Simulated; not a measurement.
# How long does CCSD(T) take for C2H6FNO?

C2H6FNO (SMILES COC(N)F) has 11 atoms, and is taken here as neutral and with spin multiplicity 1. A run at the CCSD(T)/def2-TZVPP level (239 basis functions) finished in 2.3 min, on 4 threads of an Arm Neoverse V1. Every run below took under five minutes.

Neighbour distances include: C–F 1.41 Å, C–O 1.36 to 1.41 Å, C–N 1.40 Å, N–H 1.01 Å. Single points, run with an electronic-structure code. Each one ran with 4 threads of an Arm Neoverse V1.

| Method | Basis | Energy (hartree) | Correlation energy (hartree) | HOMO–LUMO gap (eV) | Dipole (D) | Wall time | Notes |
| --- | --- | --- | --- | --- | --- | --- | --- |
| LDA | def2-TZVPP (239 functions) | −307.41474 | – | 6.85 | – | 1.0 s |  |
| BLYP-D4 | def2-TZVPP (239 functions) | −309.70479 | – | 6.64 | – | 1.6 s |  |
| B97M-V | def2-TZVPP (239 functions) | −309.70166 | – | 7.58 | – | 7.0 s |  |
| r²SCAN-D4 | def2-TZVPP (239 functions) | −309.61612 | – | 7.99 | 0.53 | 3.5 s | also forces |
| HSE06-D4 | def2-TZVPP (239 functions) | −309.42742 | – | 8.49 | – | 2.4 s |  |
| LC-ωPBE | def2-TZVPP (239 functions) | −309.59647 | – | 14.23 | – | 1.9 s |  |
| PBE0-D4 | def2-TZVPP (239 functions) | −309.44268 | – | 9.27 | – | 2.1 s |  |
| B2PLYP | def2-TZVPP (239 functions) | −309.55285 | – | – | – | 4.2 s | 5 frozen orbitals |
| MP2 | def2-QZVPP (465 functions) | −309.24508 | −1.12284 | – | – | 18 s | 5 frozen orbitals |
| RPA@PBE | def2-TZVPP (239 functions) | −309.68845 | −1.63895 | – | – | 4.3 s | 5 frozen orbitals |
| CCSD(T) | def2-TZVPP (239 functions) | −309.21674 | −1.10867 | – | – | 2.3 min | 5 frozen orbitals |

At the same numerical settings on the same kind of machine, B2PLYP/def2-TZVPP took about 4.2 times as long as LDA/def2-TZVPP, RPA@PBE/def2-TZVPP about 4.3 times and CCSD(T)/def2-TZVPP about 140 times. No ratio to LDA/def2-TZVPP is drawn for r²SCAN-D4/def2-TZVPP or MP2/def2-QZVPP, since the runs differ in settings.

The CCSD(T)/def2-TZVPP run was launched with `dft run in.yaml --threads 4 --pin off --events-out ev --progress --plain --max-ram 10444MiB`.

Times are wall-clock times, each measured once on a host shared with other jobs, which makes it rough. The times of the program are those of a development build of December 2026. Unless noted, its times include a search for a lower state from other starts. The results hold for the settings shown, and need not be converged.
